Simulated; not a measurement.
SbP3: results and run times by method

SbP3 has 4 atoms, and is taken here with a charge of +1 and with spin multiplicity 2. A run at the CCSD(T)/def2-TZVPP level (176 basis functions) took 7.9 min, on 4 threads of an Intel Xeon at 2.5 GHz, building on an earlier run. Every run below took under ten minutes.

Neighbour distances: Sb–P 2.52 Å, P–P 2.22 Å. Single points, computed with an electronic-structure code. Settings: unrestricted; no search from other starts; core potential; started from an earlier run. Each one ran with 4 threads of an Intel Xeon at 2.5 GHz.

Method     Basis                       Energy (hartree)  Correlation energy (hartree)  Wall time  Notes
PBE-D4     def2-TZVP (161 functions)   −1263.65204       –                             12 s
r²SCAN-D4  def2-TZVP (161 functions)   −1264.12049       –                             31 s
PBE0-D4    def2-TZVP (161 functions)   −1263.73103       –                             21 s
CCSD(T)    def2-TZVPP (176 functions)  −1262.05800       −0.79847                      7.9 min    19 frozen orbitals

No ratio to PBE-D4/def2-TZVP is drawn for r²SCAN-D4/def2-TZVP, PBE0-D4/def2-TZVP or CCSD(T)/def2-TZVPP, because of different settings or a start from an earlier run.

The CCSD(T)/def2-TZVPP run was launched with:
    dft run in.yaml --threads 4 --pin off --events-out ev --progress --plain --max-ram 3916MiB

Each time is the wall time of a single run on a host shared with other jobs, which makes it rough. The times of the program are those of a development build of December 2026. Results belong to these settings; their convergence is not shown here.
